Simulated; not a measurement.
# CH9FGe2N2 at 3 levels of theory: results, times and hardware

CH9FGe2N2 (SMILES C[NH][GeH]([F])[GeH2][NH2]) has 15 atoms, and is taken here as neutral and with spin multiplicity 1. A run at the CCSD(T)/def2-SVP level (165 basis functions) took 66 s, on 4 threads of an Arm Neoverse V2. Every run below took under five minutes.

Neighbour distances include: Ge–Ge 2.44 Å, Ge–F 1.77 Å, Ge–N 1.83 to 1.86 Å, C–N 1.45 Å. Single points, computed with an electronic-structure code. Hardware for each run: 4 threads of an Arm Neoverse V2.
- MP2 (def2-TZVPP, 346 functions; 22 frozen orbitals): 9.3 s; energy −4403.72392 hartree, correlation energy −1.37158 hartree
- CCSD(T) (def2-SVP, 165 functions; 22 frozen orbitals): 66 s; energy −4402.71964 hartree, correlation energy −1.20583 hartree

No ratio is drawn from the two times, since the runs differ in settings.

Another geometry was used too. Neighbour distances include: Ge–Ge 2.40 Å, Ge–F 1.81 Å, Ge–N 1.81 to 1.82 Å, C–N 1.45 Å. Single point, run with an electronic-structure code. Settings: def2-SVP (165 functions); no search from other starts. r²SCAN-D4 took 2.2 s on 4 threads of an Arm Neoverse V2. Result: energy −4406.07236 hartree.

The CCSD(T)/def2-SVP run was launched with `dft run input.yaml --threads 4 --pin off --max-ram 7830MiB --events-out events.jsonl --progress --plain --runs-dir runs`.

Times are wall-clock times, each measured once on a host shared with other jobs, which makes it rough. The program was a development build of December 2026, and later builds may differ in speed. Unless noted, its times include a search for a lower state from other starts. Results belong to these settings; their convergence is not shown here.
